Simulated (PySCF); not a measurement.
Timings for C6H9NSi: BP86 and PBE0

C6H9NSi (SMILES C#C[SiH2]N=CC=CC) has 17 atoms, and is taken here as neutral and with spin multiplicity 1. A TDDFT calculation at the PBE0/def2-SVPD level (236 basis functions) finished in 82 s in PySCF, on 1 thread of an Arm Neoverse N1. Every run below took under five minutes.

Neighbour distances include: Si–N 1.71 Å, Si–C 1.85 Å, C–N 1.26 Å, C–C 1.20 to 1.48 Å. TDDFT calculations with polarisability, computed with PySCF 2.14.0 (with in-house routines). Settings: density fitting. Each run used 1 thread of an Arm Neoverse N1.

Method  Basis                      Lowest singlet excitation (eV)  HOMO–LUMO gap (eV)  Wall time  Notes
BP86    6-311G** (206 functions)   3.27                            3.11                39 s       1 singlet and 2 triplets; Tamm–Dancoff; continuum solvent, tetrahydrofuran
PBE0    def2-SVPD (236 functions)  3.51                            5.27                82 s       6 singlets and 2 triplets

No cost ratio is given, since the runs differ in settings.

Each time is the wall time of a single run on a shared host, where other jobs can slow it. The results hold for the settings shown, and need not be converged.
